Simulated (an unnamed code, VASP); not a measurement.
# Sr2OsZnO6: results and run times by method

The system is a crystal of composition Sr2OsZnO6. A run at the r²SCAN level (10 atoms, 5×5×5 k mesh) needed 8.7 min in VASP, with 1 MPI rank on an Intel Xeon Platinum 8488C (Sapphire Rapids).

Cell: 10 atoms, space group Fm-3m, edges of 5.727 Å, angles of 60°, 13.28 Å³ per atom. Single point with forces, stress, bands on a path, DOS, Bader charges, populations and fields on a grid, run with the unnamed code. Settings: plane waves to 420 eV with PAW; a 5×5×5 k mesh; spin-polarised; started from an earlier run; LDA+U (U = 1.12 eV on Os). Result: no gap, pressure −14.3 GPa, largest force 0.092 eV/Å, net moment 1.95 μB.

Another cell: 10 atoms, space group Fm-3m, edges of 5.775 Å, angles of 60°, 13.62 Å³ per atom. Single point with forces, stress and populations, computed with VASP 6.6.1. Settings: plane waves to 660 eV with PAW (O, Os, Sr_sv, Zn); a 5×5×5 k mesh; spin-polarised. r²SCAN took 8.7 min with 1 MPI rank on an Intel Xeon Platinum 8488C (Sapphire Rapids). Result: no gap, pressure −11.9 GPa, largest force 0.423 eV/Å, net moment 2.00 μB.

The time of r²SCAN includes a first step with PBE, which took 2.7 min.

Each step of the r²SCAN run was launched with `mpirun -np 1 vasp_std > vasp.out`.

Each time is the wall time of a single run on a shared host, where other jobs can slow it. Results belong to these settings; their convergence is not shown here.
